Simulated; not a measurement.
# The cost of calculations on C2H5BGa

C2H5BGa (SMILES [Ga]<-[BH]1CC1) has 9 atoms, and is taken here as neutral and with spin multiplicity 2. A run at the r²SCAN-D4/def2-SVP level (99 basis functions) needed 3.3 s, on 2 threads of an Arm Neoverse V2. Every run below took under ten seconds.

Neighbour distances include: Ga–B 2.24 Å, C–C 1.52 Å, B–C 1.58 Å, C–H 1.08 to 1.10 Å. Single points, run with an electronic-structure code. Settings: unrestricted. Each run used 2 threads of an Arm Neoverse V2.
- r²SCAN-D4 (def2-SVP, 99 functions; no search from other starts): 3.3 s; energy −2028.44977 hartree
- HF (STO-3G, 38 functions): 3.9 s; energy −2002.96096 hartree

No cost ratio is given, since the runs differ in settings. ⟨S²⟩ of the unrestricted determinant reaches 1.14, against 0.75 for a pure spin state.

The r²SCAN-D4/def2-SVP run was launched with `dft run input.yaml --threads 2 --pin off --max-ram 4350MiB --events-out events.jsonl --progress --plain --runs-dir runs`.

Times are wall-clock times, each measured once on a host shared with other jobs, which makes it rough. The times of the program are those of a development build of December 2026. Unless noted, its times include a search for a lower state from other starts. Results belong to these settings; their convergence is not shown here.
